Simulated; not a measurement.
# How long does CCSD(T) take for Si2H4SOF2?

Si2H4SOF2 (SMILES O[SiH](F)S[SiH2]F) has 10 atoms, and is taken here as neutral and with spin multiplicity 1. A run at the CCSD(T)/def2-TZVPP level (275 basis functions) finished in 2.6 min, on 4 threads of an Intel Xeon at 2.6 GHz. Every run below took under five minutes.

Neighbour distances include: Si–S 2.13 Å, Si–F 1.59 to 1.60 Å, Si–O 1.62 Å, Si–H 1.47 to 1.48 Å. Single points, run with an electronic-structure code. Hardware for each run: 4 threads of an Intel Xeon at 2.6 GHz.

| Method | Basis | Energy (hartree) | Correlation energy (hartree) | HOMO–LUMO gap (eV) | Dipole (D) | Wall time | Notes |
| --- | --- | --- | --- | --- | --- | --- | --- |
| LDA | def2-TZVPP (275 functions) | −1249.39119 | – | 5.67 | – | 1.4 s |  |
| revPBE-D4 | def2-TZVPP (275 functions) | −1254.62419 | – | 5.88 | – | 2.0 s |  |
| B97M-V | def2-TZVPP (275 functions) | −1254.55596 | – | 6.46 | – | 6.5 s |  |
| r²SCAN-D4 | def2-TZVPP (275 functions) | −1254.70852 | – | 6.48 | 1.92 | 4.0 s | also forces |
| HSE06-D4 | def2-TZVPP (275 functions) | −1254.22005 | – | 7.15 | – | 3.4 s |  |
| PBE0-D4 | def2-TZVPP (275 functions) | −1254.25232 | – | 7.93 | – | 3.2 s |  |
| r²SCANh-D4 | def2-TZVPP (275 functions) | −1254.68847 | – | 7.23 | – | 4.7 s |  |
| PBE-QIDH | def2-TZVPP (275 functions) | −1253.96417 | – | – | – | 5.5 s | 18 frozen orbitals |
| MP2 | def2-QZVPP (501 functions) | −1253.18376 | −1.25384 | – | – | 24 s | 18 frozen orbitals |
| RPA@PBE | def2-TZVPP (275 functions) | −1253.62350 | −1.82284 | – | – | 5.0 s | 18 frozen orbitals |
| CCSD(T) | def2-TZVPP (275 functions) | −1253.11403 | −1.22747 | – | – | 2.6 min | 18 frozen orbitals |

With matching settings and hardware, PBE-QIDH/def2-TZVPP took about 4.1 times as long as LDA/def2-TZVPP, RPA@PBE/def2-TZVPP about 3.7 times and CCSD(T)/def2-TZVPP about 120 times. No ratio to LDA/def2-TZVPP is drawn for r²SCAN-D4/def2-TZVPP or MP2/def2-QZVPP, since the runs differ in settings.

The CCSD(T)/def2-TZVPP run was launched with `dft run in.yaml --threads 4 --pin off --events-out ev --progress --plain --max-ram 10444MiB`.

Times are wall-clock times, each measured once on a host shared with other jobs, which makes it rough. The times of the program are those of a development build of December 2026. Unless noted, its times include a search for a lower state from other starts. The results hold for the settings shown, and need not be converged.
